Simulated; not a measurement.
# How long does r²SCAN take for Cd3TeSe2?

The system is a crystal of composition Cd3TeSe2. A run at the r²SCAN level (6 atoms, 12×12×12 k mesh) needed 11 min, on 1 thread of an Intel Xeon 6975P-C (Granite Rapids).

Cell: 6 atoms, space group I-4m2, edges of 9.998 Å, angles of 154.1°, 154.1° and 37°, 31.81 Å³ per atom. Single points with forces and stress, computed with an electronic-structure code. Settings: no spin polarisation.

| Method | Basis | k mesh | Gap (eV) | Pressure (GPa) | Largest force (eV/Å) | Wall time | Hardware | Notes |
| --- | --- | --- | --- | --- | --- | --- | --- | --- |
| LDA | PAW, 420 eV | 12×12×12 | 0.13 | −4.0 | 0.017 | 2.4 min | 4 threads, Intel Xeon 6975P-C (Granite Rapids) | also bands on a path, DOS, Bader charges, populations and fields on a grid |
| PBE | PAW, 420 eV | 6×6×6 | 0.39 | 0.0 | 0.001 | 4.5 s | 4 threads, Intel Xeon 6975P-C (Granite Rapids) |  |
| r²SCAN | PAW, 500 eV | 12×12×12 | 0.86 | −1.3 | 0.018 | 11 min | 1 thread, Intel Xeon 6975P-C (Granite Rapids) | also bands on a path, DOS, Bader charges, populations and fields on a grid |

No ratio to PBE is drawn for r²SCAN, since the runs differ in hardware and settings.

The r²SCAN run was launched with `dft run input.yaml --threads 1 --pin off --max-ram 2560MiB --backend cpu --events-out ev --progress --plain --runs-dir out`.

Each time is the wall time of a single run on a shared host, where other jobs can slow it. The times of the program are those of a development build of December 2026. Gaps are read on the k mesh, which can miss the band edges. The results hold for the settings shown, and need not be converged.
